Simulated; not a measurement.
# How long does PBE0 take for AlBH4O2ClF?

AlBH4O2ClF has 10 atoms, and is taken here as neutral and with spin multiplicity 1. A geometry optimisation at the PBE0-D4/def2-SVP level (112 basis functions) took 54 s, on 4 threads of an Arm Neoverse V1. Every run below took under five minutes.

Neighbour distances at the start include: B–Cl 1.77 Å, Al–O 1.73 Å, B–F 1.32 Å, B–O 1.37 Å. No bond of normal length joins AlBH2OClF and H2O, which come within 2.21 Å. Geometry optimisation, run with an electronic-structure code. Settings: def2-SVP (112 functions). PBE0-D4 took 54 s on 4 threads of an Arm Neoverse V1. Result: energy −979.39755 hartree, dipole 3.51 D.

Neighbour distances at the start include: B–Cl 1.79 Å, Al–O 1.74 Å, B–F 1.33 Å, B–O 1.38 Å. No bond of normal length joins AlBH2OClF and H2O, which come within 2.21 Å. Geometry optimisation, run with an electronic-structure code. Settings: def2-SVP (112 functions). PBE took 77 s on 2 threads of an Arm Neoverse N1. Result: energy −979.31912 hartree, dipole 3.75 D.

The PBE0-D4 run was launched with `dft run input.yaml --threads 4 --pin off --max-ram 5120MiB --backend cpu --events-out ev --progress --plain --runs-dir out`.

Each time is the wall time of a single run on a shared host, where other jobs can slow it. The times of the program are those of a development build of December 2026. Unless noted, its times include a search for a lower state from other starts. Results belong to these settings; their convergence is not shown here.
